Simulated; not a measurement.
# C2H6CaSn at 2 levels of theory: results, times and hardware

C2H6CaSn has 10 atoms, and is taken here as neutral and with spin multiplicity 1. A run at the r²SCAN-D4/def2-SVP level (108 basis functions) needed 3.3 s, on 2 threads of an Arm Neoverse V1. Every run below took under ten seconds.

Neighbour distances include: Sn–C 2.24 to 2.63 Å, Ca–C 2.35 to 2.96 Å, C–C 1.52 Å, Sn–H 1.81 Å. Single points, run with an electronic-structure code. Each one ran with 2 threads of an Arm Neoverse V1.

| Method | Basis | Energy (hartree) | Wall time | Notes |
| --- | --- | --- | --- | --- |
| r²SCAN-D4 | def2-SVP (108 functions) | −971.47181 | 3.3 s | no search from other starts; core potential |
| HF | STO-3G (56 functions) | −6711.38112 | 0.58 s |  |

No ratio is drawn from the two times, since the runs differ in settings.

The r²SCAN-D4/def2-SVP run was launched with `dft run input.yaml --threads 2 --pin off --max-ram 4350MiB --events-out events.jsonl --progress --plain --runs-dir runs`.

Each time is the wall time of a single run on a host shared with other jobs, which makes it rough. The program was a development build of December 2026, and later builds may differ in speed. Unless noted, its times include a search for a lower state from other starts. The results hold for the settings shown, and need not be converged.
